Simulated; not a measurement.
# How long does CCSD(T) take for CHFGeO?

CHFGeO (SMILES F[CH][O+]=[Ge]) has 5 atoms, and is taken here with a charge of +1 and with spin multiplicity 2. A run at the CCSD(T)/def2-SVP level (79 basis functions) needed 56 s, on 1 thread of an Intel Xeon at 2.5 GHz (Skylake/Cascade Lake). Every run below took under five minutes.

Neighbour distances: Ge–O 1.96 Å, C–F 1.28 Å, C–O 1.22 Å, C–H 1.10 Å. Single points, computed with an electronic-structure code. Settings: unrestricted. Each one ran with 1 thread of an Intel Xeon at 2.5 GHz (Skylake/Cascade Lake).

| Method | Basis | Energy (hartree) | Correlation energy (hartree) | Wall time | Notes |
| --- | --- | --- | --- | --- | --- |
| MP2 | def2-TZVPP (155 functions) | −2288.74456 | −0.80702 | 70 s | 12 frozen orbitals |
| CCSD(T) | def2-SVP (79 functions) | −2288.10412 | −0.69279 | 56 s | 12 frozen orbitals |

No cost ratio is given, since the runs differ in settings.

Another geometry was used too. Neighbour distances: Ge–O 1.72 Å, C–F 1.30 Å, C–O 1.29 Å, C–H 1.09 Å. Single point, run with an electronic-structure code. Settings: def2-SVP (79 functions); unrestricted; no search from other starts. r²SCAN-D4 took 4.2 s on 1 thread of an Intel Xeon at 2.5 GHz (Skylake/Cascade Lake). Result: energy −2289.92091 hartree.

The CCSD(T)/def2-SVP run was launched with `dft run input.yaml --threads 1 --pin off --max-ram 2610MiB --events-out events.jsonl --progress --plain --runs-dir runs`.

Each time is the wall time of a single run on a shared host, where other jobs can slow it. The program was a development build of December 2026, and later builds may differ in speed. Unless noted, its times include a search for a lower state from other starts. The results hold for the settings shown, and need not be converged.
